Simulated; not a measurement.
Timings for AlSi2NH7: HF and r²SCAN

AlSi2NH7 (SMILES [AlH2][N+](=[SiH2])[SiH3]) has 11 atoms, and is taken here with a charge of +1 and with spin multiplicity 1. A run at the r²SCAN-D4/def2-SVP level (103 basis functions) took 0.94 s, on 2 threads of an Intel Xeon 6975P-C (Granite Rapids). Every run below took under ten seconds.

Neighbour distances: Si–N 1.67 to 1.84 Å, Al–N 1.89 Å, Si–H 1.46 to 1.47 Å, Al–H 1.53 to 1.54 Å. Single points, computed with an electronic-structure code. Each run used 2 threads of an Intel Xeon 6975P-C (Granite Rapids).

Method     Basis                     Energy (hartree)  HOMO–LUMO gap (eV)  Wall time  Notes
r²SCAN-D4  def2-SVP (103 functions)  −879.71433        3.47                0.94 s     no search from other starts
HF         STO-3G (39 functions)     −867.93571        –                   0.12 s

No ratio is drawn from the two times, since the runs differ in settings.

The r²SCAN-D4/def2-SVP run was launched with:
    dft run input.yaml --threads 2 --pin off --max-ram 4350MiB --events-out events.jsonl --progress --plain --runs-dir runs

Each time is the wall time of a single run on a host shared with other jobs, which makes it rough. The program was a development build of December 2026, and later builds may differ in speed. Unless noted, its times include a search for a lower state from other starts. Results belong to these settings; their convergence is not shown here.
